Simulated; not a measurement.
# B2O: results and run times by method

B2O has 3 atoms, and is taken here as neutral and with spin multiplicity 1. A run at the CCSDT(Q)/cc-pVTZ level (90 basis functions) took 12 s, on one NVIDIA H100 GPU and 2 threads of an AMD EPYC 7R13 (Zen 3). Every run below took under a minute.

Neighbour distances: B–O 1.21 Å, B–B 1.62 Å. Single points, run with an electronic-structure code. Settings: cc-pVTZ (90 functions).

| Method | Energy (hartree) | Correlation energy (hartree) | Wall time | Hardware | Notes |
| --- | --- | --- | --- | --- | --- |
| PBE | −124.68445 | – | 6.5 s | 1 thread, AMD EPYC 7R13 (Zen 3) | unrestricted |
| r²SCAN | −124.77390 | – | 13 s | 1 thread, AMD EPYC 7R13 (Zen 3) | unrestricted |
| HF | −124.18210 | – | 2.0 s | 1 thread, AMD EPYC 7R13 (Zen 3) | unrestricted |
| B3LYP | −124.85352 | – | 2.9 s | 1 thread, AMD EPYC 7R13 (Zen 3) | unrestricted |
| PBE0 | −124.68752 | – | 2.6 s | 1 thread, AMD EPYC 7R13 (Zen 3) | unrestricted |
| ωB97M-V | −124.80649 | – | 9.0 s | 1 thread, AMD EPYC 7R13 (Zen 3) | unrestricted |
| B2PLYP | −124.75269 | – | 4.0 s | 1 thread, AMD EPYC 7R13 (Zen 3) | 3 frozen orbitals; unrestricted |
| RPA@PBE | −124.76577 | −0.61621 | 9.0 s | 1 thread, AMD EPYC 7R13 (Zen 3) | 3 frozen orbitals; unrestricted |
| CCSD(T) | −124.58697 | −0.40487 | 15 s | 1 × NVIDIA H100 + 2 threads, AMD EPYC 7R13 (Zen 3) | 3 frozen orbitals; unrestricted |
| CCSDT(Q) | −124.58966 | −0.42495 | 12 s | 1 × NVIDIA H100 + 2 threads, AMD EPYC 7R13 (Zen 3) | 3 frozen orbitals |

No ratio to PBE is drawn for the higher levels, because of different hardware or settings or searches for a lower state. ⟨S²⟩ of the unrestricted determinant reaches 0.73, against 0.00 for a pure spin state. The T1 diagnostic reaches 0.095, so coupled cluster is less dependable here than usual.

The CCSDT(Q) run was launched with `dft run in.yaml --threads 2 --pin off --events-out ev --progress --plain --max-ram 24576MiB --backend cuda --devices 0, --max-vram 18GiB`.

Each time is the wall time of a single run on a shared host, where other jobs can slow it. Other jobs may have used the GPU too. The program was a development build of December 2026, and later builds may differ in speed. Unless noted, its times include a search for a lower state from other starts. Results belong to these settings; their convergence is not shown here.
